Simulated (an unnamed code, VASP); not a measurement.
# RbZnI3: results and run times by method

The system is a crystal of composition RbZnI3. A run at the HSE06 level (5 atoms, 2×2×2 k mesh) finished in 16 s in the unnamed code, on 4 threads of an Arm Neoverse V1.

Cell: 5 atoms, space group Pm-3m, edges of 5.722 Å, angles of 90°, 37.46 Å³ per atom. Single points with forces and stress, run with the unnamed code. Settings: no spin polarisation.

| Method | Basis | k mesh | Gap (eV) | Pressure (GPa) | Wall time | Hardware | Notes |
| --- | --- | --- | --- | --- | --- | --- | --- |
| PBE | PAW, 420 eV | 4×4×4 | none | 0.7 | 3.2 s | 2 threads, Arm Neoverse V2 | also bands on a path |
| r²SCAN | PAW, 500 eV | 4×4×4 | none | 0.0 | 5.6 s | 4 threads, Arm Neoverse V1 |  |
| HSE06 | PAW, 420 eV | 2×2×2 | none | 0.6 | 16 s | 4 threads, Arm Neoverse V1 |  |

No ratio to PBE is drawn for r²SCAN or HSE06, since the runs differ in hardware and settings.

Starting cell: 5 atoms, space group Pm-3m, edges of 5.639 Å, angles of 90°, 35.86 Å³ per atom. Relaxation of cell and atoms, computed with VASP 6.6.1. Settings: plane waves to 550 eV with PAW (I, Rb_sv, Zn); a 4×4×4 k mesh; no spin polarisation; r²SCAN+rVV10 with 1 MPI rank on an Intel Xeon. Result: relaxed volume 36.67 Å³/atom, no gap.

r²SCAN+rVV10 includes a first relaxation with PBE.

The HSE06 run was launched with `dft run input.yaml --threads 4 --pin off --max-ram 4608MiB --backend cpu --events-out ev --progress --plain --runs-dir out`.

Each time is the wall time of a single run on a shared host, where other jobs can slow it. The times of the unnamed code are those of a development build of December 2026. The 2×2×2 mesh is coarse, and a denser one would cost more. The results hold for the settings shown, and need not be converged.
